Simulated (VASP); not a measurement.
# Timings for KPuO3: PBE and r²SCAN

The system is a crystal of composition KPuO3. A run at the r²SCAN level (5 atoms, 8×8×8 k mesh) finished in 5.7 min in VASP, with 1 MPI rank on an Intel Xeon Platinum 8488C (Sapphire Rapids). Every run below took under ten minutes.

Cell: 5 atoms, space group Pm-3m, edges of 4.261 Å, angles of 90°, 15.47 Å³ per atom. Single point, computed with VASP 6.6.1. Settings: plane waves to 800 eV with PAW (K_sv, O, Pu); an 8×8×8 k mesh; no spin polarisation. r²SCAN took 5.7 min with 1 MPI rank on an Intel Xeon Platinum 8488C (Sapphire Rapids). Result: no gap, pressure −3.2 GPa.

The time of r²SCAN includes a first step with PBE, which took 92 s.

Another cell: 5 atoms, space group Pm-3m, edges of 4.404 Å, angles of 90°, 17.09 Å³ per atom. Single point with populations, run with VASP 6.6.1. Settings: plane waves to 600 eV with PAW (K_sv, O, Pu); a 4×4×4 k mesh; spin-polarised. PBE took 54 s with 1 MPI rank on an Intel Xeon Platinum 8488C (Sapphire Rapids). Result: no gap, pressure −8.8 GPa, net moment 3.00 μB.

Each step of the r²SCAN run was launched with `mpirun -np 1 vasp_std > vasp.out`.

Times are wall-clock times, each measured once on a host shared with other jobs, which makes it rough. Some runs may not have reached the lowest state. Results belong to these settings; their convergence is not shown here.
